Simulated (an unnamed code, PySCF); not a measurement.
C3H9NSi: results and run times by method

C3H9NSi (SMILES CCC=N[SiH3]) has 14 atoms, and is taken here as neutral and with spin multiplicity 1. An NMR calculation at the PBE0/pcSseg-1 level (137 basis functions) finished in 16 s in PySCF, on 1 thread of an Arm Neoverse V1.

Neighbour distances include: Si–N 1.72 Å, C–N 1.25 Å, C–C 1.50 to 1.53 Å, Si–H 1.46 to 1.47 Å. NMR calculations, run with PySCF 2.14.0 (with in-house routines). Settings: density fitting. Each run used 1 thread of an Arm Neoverse V1.

Method  Basis                         Mean C shielding (ppm)  Mean H shielding (ppm)  HOMO–LUMO gap (eV)  Wall time  Notes
KT2     aug-cc-pVDZ (200 functions)   124.9                   28.04                   3.91                29 s
KT3     aug-pcSseg-1 (218 functions)  110.5                   28.16                   3.96                38 s       also field gradients and a triplet excitation
PBE0    pcSseg-1 (137 functions)      109.3                   28.21                   6.26                16 s       also field gradients and fields on a grid

No ratio to KT2/aug-cc-pVDZ is drawn for PBE0/pcSseg-1, since the runs differ in settings.

Neighbour distances include: Si–N 1.72 Å, C–N 1.25 Å, C–C 1.50 to 1.53 Å, Si–H 1.46 to 1.47 Å. Single point, run with the unnamed code. Settings: def2-SVP (119 functions); no search from other starts. r²SCAN-D4 result: energy −463.60770 hartree.

The r²SCAN-D4/def2-SVP run was launched with:
    dft run input.yaml --threads 2 --pin off --max-ram 4350MiB --events-out events.jsonl --progress --plain --runs-dir runs

Each time is the wall time of a single run on a host shared with other jobs, which makes it rough. The results hold for the settings shown, and need not be converged.
